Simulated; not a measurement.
What r²SCAN and CCSD(T) cost for C4H6OSi

C4H6OSi (SMILES OC1=C[SiH2]C=C1) has 12 atoms, and is taken here as neutral and with spin multiplicity 1. A run at the CCSD(T)/def2-SVP level (118 basis functions) finished in 6.3 s, on 2 threads of an Intel Xeon 6975P-C (Granite Rapids).

Neighbour distances include: Si–C 1.86 to 1.88 Å, C–O 1.34 Å, C–C 1.35 to 1.48 Å, Si–H 1.50 Å. Single points, computed with an electronic-structure code. Each run used 2 threads of an Intel Xeon 6975P-C (Granite Rapids).

Method   Basis                       Energy (hartree)  Correlation energy (hartree)  Wall time  Notes
MP2      def2-TZVPP (281 functions)  −519.81284        −0.98463                      6.6 s      10 frozen orbitals
CCSD(T)  def2-SVP (118 functions)    −519.33938        −0.87855                      6.3 s      10 frozen orbitals

No ratio is drawn from the two times, since the runs differ in settings.

Another geometry was used too. Neighbour distances include: Si–C 1.87 to 1.89 Å, C–O 1.36 Å, C–C 1.33 to 1.46 Å, Si–H 1.46 Å. Single point, run with an electronic-structure code. Settings: def2-SVP (118 functions); no search from other starts. r²SCAN-D4 took 1.2 s on 2 threads of an Intel Xeon 6975P-C (Granite Rapids). Result: energy −520.29396 hartree, HOMO–LUMO gap 3.45 eV.

The CCSD(T)/def2-SVP run was launched with:
    dft run input.yaml --threads 2 --pin off --max-ram 5220MiB --events-out events.jsonl --progress --plain --runs-dir runs

Times are wall-clock times, each measured once on a shared host, where other jobs can slow it. The times of the program are those of a development build of December 2026. Unless noted, its times include a search for a lower state from other starts. Results belong to these settings; their convergence is not shown here.
